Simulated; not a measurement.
# SiN3H6Cl at 2 levels of theory: results, times and hardware

SiN3H6Cl (SMILES N[Si](N)(N)Cl) has 11 atoms, and is taken here as neutral and with spin multiplicity 3, which need not be its ground state. A run at the PBE0/def2-TZVPD level (254 basis functions) needed 27 s, on 2 threads of an Intel Xeon Gold 6455B (Sapphire Rapids).

Neighbour distances: Si–Cl 2.11 Å, Si–N 1.71 Å, N–H 1.01 Å. Single point, computed with an electronic-structure code. Settings: def2-TZVPD (254 functions); unrestricted. PBE0 took 27 s on 2 threads of an Intel Xeon Gold 6455B (Sapphire Rapids). Result: energy −917.13533 hartree.

Another geometry was used too. Neighbour distances: Si–Cl 2.01 Å, Si–N 1.73 Å, N–H 1.01 Å. Single point, run with an electronic-structure code. Settings: def2-SVP (108 functions); unrestricted; no search from other starts. r²SCAN-D4 took 2.4 s on 2 threads of an Intel Xeon Gold 6455B (Sapphire Rapids). Result: energy −916.96481 hartree.

The PBE0/def2-TZVPD run was launched with `dft run input.yaml --threads 2 --pin off --max-ram 5220MiB --events-out events.jsonl --progress --plain --runs-dir runs`.

Times are wall-clock times, each measured once on a shared host, where other jobs can slow it. The times of the program are those of a development build of December 2026. Unless noted, its times include a search for a lower state from other starts. Results belong to these settings; their convergence is not shown here.
